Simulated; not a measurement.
What PBE and PBE0 cost for Cd6O6

Cd6O6 has 12 atoms, and is taken here as neutral and with spin multiplicity 3, which need not be its ground state. A run at the PBE0-D4/def2-TZVP level (426 basis functions) took 16 s, on one NVIDIA H100 GPU and 2 threads of an AMD EPYC 7R13 (Zen 3).

Neighbour distances: Cd–Cd 3.33 Å, Cd–O 1.96 Å. Single points, computed with an electronic-structure code. Settings: def2-TZVP (426 functions); unrestricted; no search from other starts; density fitting; core potential. Each one ran with one NVIDIA H100 GPU and 2 threads of an AMD EPYC 7R13 (Zen 3).

Method     Energy (hartree)  Wall time  Notes
PBE-D4     −1457.70924       11 s       started from an earlier run
r²SCAN-D4  −1458.24683       12 s       started from an earlier run
PBE0-D4    −1457.54253       16 s

No ratio to PBE-D4 is drawn for r²SCAN-D4 or PBE0-D4, because of different settings or a start from an earlier run.

The PBE0-D4 run was launched with:
    dft run in.yaml --threads 2 --pin off --events-out ev --progress --plain --max-ram 32768MiB --backend cuda --devices 0, --max-vram 18GiB

Each time is the wall time of a single run on a host shared with other jobs, which makes it rough. Other jobs may have used the GPU too. The program was a development build of December 2026, and later builds may differ in speed. Results belong to these settings; their convergence is not shown here.
